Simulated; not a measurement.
The cost of calculations on C2H8N2O2W

C2H8N2O2W has 15 atoms, and is taken here as neutral and with spin multiplicity 3, which need not be its ground state. A run at the PBE0-D4/def2-TZVP level (274 basis functions) finished in 16 s, on 4 threads of an Arm Neoverse V2. Every run below took under a minute.

Neighbour distances include: W–O 1.90 Å, W–N 1.77 Å, C–O 1.40 Å, N–H 1.02 Å. Single points, computed with an electronic-structure code. Settings: def2-TZVP (274 functions); unrestricted; no search from other starts; core potential. Hardware for each run: 4 threads of an Arm Neoverse V2.

Method     Energy (hartree)  Wall time  Notes
PBE-D4     −407.85754        7.0 s      started from an earlier run
r²SCAN-D4  −408.05065        16 s       started from an earlier run
PBE0-D4    −407.79319        16 s

No ratio to PBE-D4 is drawn for r²SCAN-D4 or PBE0-D4, because of different settings or a start from an earlier run.

The PBE0-D4 run was launched with:
    dft run in.yaml --threads 4 --pin off --events-out ev --progress --plain --max-ram 8704MiB

Each time is the wall time of a single run on a shared host, where other jobs can slow it. The program was a development build of December 2026, and later builds may differ in speed. Results belong to these settings; their convergence is not shown here.
